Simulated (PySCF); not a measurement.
# Timings for C6H12BP: B97-2 and PBE0

C6H12BP (SMILES CB(C)P1C=CCC1) has 20 atoms, and is taken here as neutral and with spin multiplicity 1. An NMR calculation at the PBE0/pcSseg-1 level (203 basis functions) took 34 s in PySCF, on 1 thread of an Arm Neoverse V2. Every run below took under a minute.

Neighbour distances include: C–P 1.83 to 1.87 Å, B–P 1.90 Å, C–C 1.34 to 1.53 Å, B–C 1.57 Å. NMR calculations, computed with PySCF 2.14.0 (with in-house routines). Settings: pcSseg-1 (203 functions); density fitting. Each one ran with 1 thread of an Arm Neoverse V2.
- B97-2: 31 s; mean C shielding 124.3 ppm, mean H shielding 29.12 ppm, HOMO–LUMO gap 4.97 eV
- PBE0 (continuum solvent, tetrahydrofuran): 34 s; mean C shielding 123.8 ppm, mean H shielding 28.89 ppm, HOMO–LUMO gap 5.26 eV

No ratio is drawn from the two times, since the runs differ in settings.

Times are wall-clock times, each measured once on a host shared with other jobs, which makes it rough. The results hold for the settings shown, and need not be converged.
